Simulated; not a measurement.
# C7H6FN: results and run times by method

C7H6FN (SMILES C=Cc1ccc(F)cn1) has 15 atoms, and is taken here as neutral and with spin multiplicity 1. A run at the r²SCAN-D4/def2-SVP level (156 basis functions) took 8.1 s, on 2 threads of an AMD EPYC (Zen 3).

Neighbour distances: C–F 1.35 Å, C–N 1.32 to 1.33 Å, C–C 1.33 to 1.46 Å, C–H 1.08 Å. Single points, run with an electronic-structure code. Hardware for each run: 2 threads of an AMD EPYC (Zen 3).
- r²SCAN-D4 (def2-SVP, 156 functions; no search from other starts): 8.1 s; energy −424.37470 hartree, HOMO–LUMO gap 4.04 eV
- HF (STO-3G, 51 functions): 1.6 s; energy −417.03612 hartree

No cost ratio is given, since the runs differ in settings.

The r²SCAN-D4/def2-SVP run was launched with `dft run input.yaml --threads 2 --pin off --max-ram 5220MiB --events-out events.jsonl --progress --plain --runs-dir runs`.

Times are wall-clock times, each measured once on a host shared with other jobs, which makes it rough. The program was a development build of December 2026, and later builds may differ in speed. Unless noted, its times include a search for a lower state from other starts. The results hold for the settings shown, and need not be converged.
